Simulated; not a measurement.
The cost of calculations on C7H5FS

C7H5FS (SMILES CC#Cc1csc(F)c1) has 14 atoms, and is taken here as neutral and with spin multiplicity 1. A run at the CCSD(T)/def2-SVP level (155 basis functions) needed 37 s, on 4 threads of an Arm Neoverse V2. Every run below took under a minute.

Neighbour distances: C–S 1.73 to 1.75 Å, C–F 1.33 Å, C–C 1.23 to 1.45 Å, C–H 1.10 to 1.11 Å. Single points, computed with an electronic-structure code. Each run used 4 threads of an Arm Neoverse V2.

Method   Basis                       Energy (hartree)  Correlation energy (hartree)  HOMO–LUMO gap (eV)  Dipole (D)  Wall time  Notes
PBE0     def2-SVPD (230 functions)   −766.77656        –                             5.43                2.18        5.7 s      also forces
MP2      def2-TZVPP (360 functions)  −766.53266        −1.51747                      –                   –           9.3 s      13 frozen orbitals
CCSD(T)  def2-SVP (155 functions)    −765.77590        −1.32202                      –                   –           37 s       13 frozen orbitals

No ratio to PBE0/def2-SVPD is drawn for MP2/def2-TZVPP or CCSD(T)/def2-SVP, since the runs differ in settings.

Another geometry was used too. Neighbour distances: C–S 1.72 to 1.73 Å, C–F 1.33 Å, C–C 1.20 to 1.44 Å, C–H 1.07 to 1.09 Å. Single point, computed with an electronic-structure code. Settings: def2-SVP (155 functions); no search from other starts. r²SCAN-D4 took 1.8 s on 4 threads of an Arm Neoverse V2. Result: energy −767.07988 hartree.

The CCSD(T)/def2-SVP run was launched with:
    dft run input.yaml --threads 4 --pin off --max-ram 7830MiB --events-out events.jsonl --progress --plain --runs-dir runs

Each time is the wall time of a single run on a host shared with other jobs, which makes it rough. The program was a development build of December 2026, and later builds may differ in speed. Unless noted, its times include a search for a lower state from other starts. Results belong to these settings; their convergence is not shown here.
